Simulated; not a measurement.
How long does HSE06 take for Al46GeN48?

The system is a supercell of composition Al46GeN48 with a charge of +1 per cell. A run at the HSE06 level (95 atoms, 1×1×1 shifted k mesh) took 27 s, on one NVIDIA GB200 GPU and 8 threads of an Arm Neoverse V2. Every run below took under a minute.

Cell: 95 atoms, edges of 9.341, 10.787 and 9.967 Å, angles of 90°, 10.57 Å³ per atom. Single point with forces, populations and analysis of states, run with an electronic-structure code. Settings: plane waves to 420 eV with PAW; a 1×1×1 shifted k mesh; spin-polarised; symmetry off; total moment held. HSE06 took 27 s on one NVIDIA GB200 GPU and 8 threads of an Arm Neoverse V2. Result: gap 1.69 eV, largest force 0.814 eV/Å, net moment 1.00 μB.

The forces show that the atoms are well away from equilibrium.

Starting cell: 95 atoms, edges of 9.341, 10.787 and 9.967 Å, angles of 90°, 10.57 Å³ per atom. Its atoms' positions may differ from those above. Relaxation of the atoms, computed with an electronic-structure code. Further output: populations. Settings: plane waves to 420 eV with PAW; a 1×1×1 shifted k mesh; spin-polarised; symmetry off. PBEsol took 14 s on one NVIDIA GB300 GPU and 8 threads of an Arm Neoverse V2. Result: gap 0.72 eV, net moment 3.00 μB.

The HSE06 run was launched with:
    dft run in.yaml --threads 8 --pin off --max-ram 118750MiB --runs-dir r --events-out ev --progress --plain --backend cuda --devices 0, --max-vram 170GiB

Times are wall-clock times, each measured once on a shared host, where other jobs can slow it. Other jobs may have used the GPU too. The program was a development build of December 2026, and later builds may differ in speed. With spin, its times can include a search for a lower state. Gaps lie between the cell's highest filled and lowest empty level on the k mesh. Some runs may not have reached the lowest state. Results belong to these settings; their convergence is not shown here.
